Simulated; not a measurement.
# CH5AlCl2Si at 2 levels of theory: results, times and hardware

CH5AlCl2Si (SMILES [Cl][AlH-]1[SiH2]C[Cl+]1) has 10 atoms, and is taken here as neutral and with spin multiplicity 1. A run at the r²SCAN-D4/def2-SVP level (111 basis functions) needed 2.0 s, on 2 threads of an Arm Neoverse V2. Every run below took under ten seconds.

Neighbour distances include: Al–Cl 2.03 to 2.34 Å, Al–Si 2.46 Å, C–Cl 1.78 Å, Si–C 1.97 Å. Single points, computed with an electronic-structure code. Hardware for each run: 2 threads of an Arm Neoverse V2.

| Method | Basis | Energy (hartree) | Wall time | Notes |
| --- | --- | --- | --- | --- |
| r²SCAN-D4 | def2-SVP (111 functions) | −1492.87124 | 2.0 s | no search from other starts |
| HF | STO-3G (46 functions) | −1474.20025 | 0.16 s |  |

No cost ratio is given, since the runs differ in settings.

The r²SCAN-D4/def2-SVP run was launched with `dft run input.yaml --threads 2 --pin off --max-ram 4350MiB --events-out events.jsonl --progress --plain --runs-dir runs`.

Each time is the wall time of a single run on a shared host, where other jobs can slow it. The program was a development build of December 2026, and later builds may differ in speed. Unless noted, its times include a search for a lower state from other starts. The results hold for the settings shown, and need not be converged.
